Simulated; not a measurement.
# SnSiNH3 at 3 levels of theory: results, times and hardware

SnSiNH3 (SMILES [NH]1[SiH2][Sn]1) has 6 atoms, and is taken here as neutral and with spin multiplicity 1. A run at the CCSD(T)/def2-TZVPP level (165 basis functions) took 40 s, on 2 threads of an Arm Neoverse V1. Every run below took under a minute.

Neighbour distances include: Sn–Si 2.58 Å, Sn–N 2.06 Å, Si–N 1.75 Å, Si–H 1.50 Å. Single points, computed with an electronic-structure code. Settings: core potential. Each one ran with 2 threads of an Arm Neoverse V1.

| Method | Basis | Energy (hartree) | Correlation energy (hartree) | HOMO–LUMO gap (eV) | Dipole (D) | Wall time | Notes |
| --- | --- | --- | --- | --- | --- | --- | --- |
| PBE0 | def2-TZVPD (163 functions) | −560.20433 | – | 3.49 | 1.58 | 4.2 s | also forces |
| CCSD(T) | def2-TZVPP (165 functions) | −559.18730 | −0.67996 | – | – | 40 s | 10 frozen orbitals |

No ratio is drawn from the two times, since the runs differ in settings.

Another geometry was used too. Neighbour distances include: Sn–Si 2.51 Å, Sn–N 2.01 Å, Si–N 1.76 Å, Si–H 1.47 Å. Single point, run with an electronic-structure code. Settings: def2-SVP (73 functions); no search from other starts; core potential. r²SCAN-D4 took 1.3 s on 2 threads of an Arm Neoverse V1. Result: energy −560.22555 hartree.

The CCSD(T)/def2-TZVPP run was launched with `dft run input.yaml --threads 2 --pin off --max-ram 4350MiB --events-out events.jsonl --progress --plain --runs-dir runs`.

Times are wall-clock times, each measured once on a shared host, where other jobs can slow it. The program was a development build of December 2026, and later builds may differ in speed. Unless noted, its times include a search for a lower state from other starts. The results hold for the settings shown, and need not be converged.
